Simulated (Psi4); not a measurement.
How long does B2PLYP take for C3HCl?

C3HCl has 5 atoms, and is taken here with a charge of −1 and with spin multiplicity 2. A run at the B2PLYP/6-311+G** level (102 basis functions) finished in 30 s in Psi4, on 1 thread of an Intel Xeon Platinum 8488C (Sapphire Rapids). Every run below took under five minutes.

Neighbour distances: C–Cl 1.63 Å, C–C 1.25 to 1.28 Å, C–H 1.05 Å. Single points, computed with Psi4 1.11. Settings: unrestricted.

Method   Basis                      Energy (hartree)  Wall time  Hardware                                               Notes
HF       pcseg-2 (138 functions)    −573.54808        2.9 s      1 thread, Intel Xeon at 2.6 GHz (Ice Lake)             density fitting
ωB97M-V  6-311+G** (102 functions)  −574.92553        2.3 min    1 thread, Intel Xeon Platinum 8488C (Sapphire Rapids)
B2PLYP   6-311+G** (102 functions)  −574.72722        30 s       1 thread, Intel Xeon Platinum 8488C (Sapphire Rapids)  8 frozen orbitals; density fitting for correlation

No ratio to HF/pcseg-2 is drawn for ωB97M-V/6-311+G** or B2PLYP/6-311+G**, since the runs differ in hardware and settings. The highest filled level lies above zero in at least one run, where the extra charge is then held only by the finite basis.

The B2PLYP/6-311+G** run was launched with:
    psi4 job.inp job.out -n 1

Each time is the wall time of a single run on a shared host, where other jobs can slow it. Results belong to these settings; their convergence is not shown here.
